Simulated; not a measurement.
# CH5B2N: results and run times by method

CH5B2N has 9 atoms, and is taken here as neutral and with spin multiplicity 1. A run at the CCSD(T)/def2-TZVPP level (194 basis functions) took 55 s, on 2 threads of an Intel Xeon Platinum 8259CL (Cascade Lake). Every run below took under a minute.

Neighbour distances include: C–N 1.45 Å, B–N 1.36 Å, B–B 1.51 Å, N–H 1.01 Å. Single points, run with an electronic-structure code. Settings: def2-TZVPP (194 functions). Each one ran with 2 threads of an Intel Xeon Platinum 8259CL (Cascade Lake).
- PBE-D4: 2.6 s; energy −145.31482 hartree
- r²SCAN-D4: 3.4 s; energy −145.42452 hartree
- B3LYP-D4: 3.3 s; energy −145.54557 hartree
- PBE0-D4: 3.6 s; energy −145.33399 hartree, HOMO–LUMO gap 2.36 eV
- ωB97M-V: 18 s; energy −145.44743 hartree
- CCSD(T) (4 frozen orbitals): 55 s; energy −145.18162 hartree, correlation energy −0.62669 hartree

At the same numerical settings on the same kind of machine, r²SCAN-D4 took about 1.3 times as long as PBE-D4, ωB97M-V about 7.0 times and CCSD(T) about 21 times.

The CCSD(T) run was launched with `dft run in.yaml --threads 2 --pin off --events-out ev --progress --plain --max-ram 4352MiB`.

Each time is the wall time of a single run on a host shared with other jobs, which makes it rough. The program was a development build of December 2026, and later builds may differ in speed. Unless noted, its times include a search for a lower state from other starts. The results hold for the settings shown, and need not be converged.
